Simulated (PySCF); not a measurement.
# How long does PBE0 take for C5H15NSi2?

C5H15NSi2 (SMILES CN(C)C1CC[SiH2][SiH2]1) has 23 atoms, and is taken here as neutral and with spin multiplicity 1. An NMR calculation at the PBE0/pcSseg-1 level (225 basis functions) finished in 33 s in PySCF, on 1 thread of an Intel Xeon 6975P-C (Granite Rapids). Every run below took under a minute.

Neighbour distances include: Si–Si 2.34 Å, Si–C 1.91 to 1.93 Å, C–N 1.44 to 1.45 Å, C–C 1.53 to 1.55 Å. NMR calculations, run with PySCF 2.14.0 (with in-house routines). Settings: pcSseg-1 (225 functions); density fitting. Each one ran with 1 thread of an Intel Xeon 6975P-C (Granite Rapids).

| Method | Mean C shielding (ppm) | Mean H shielding (ppm) | HOMO–LUMO gap (eV) | Wall time | Notes |
| --- | --- | --- | --- | --- | --- |
| CAM-B3LYP | 148.0 | 28.98 | 8.45 | 47 s |  |
| PBE0 | 150.0 | 28.83 | 6.10 | 33 s | continuum solvent, chloroform |

No cost ratio is given, since the runs differ in settings.

Each time is the wall time of a single run on a shared host, where other jobs can slow it. Results belong to these settings; their convergence is not shown here.
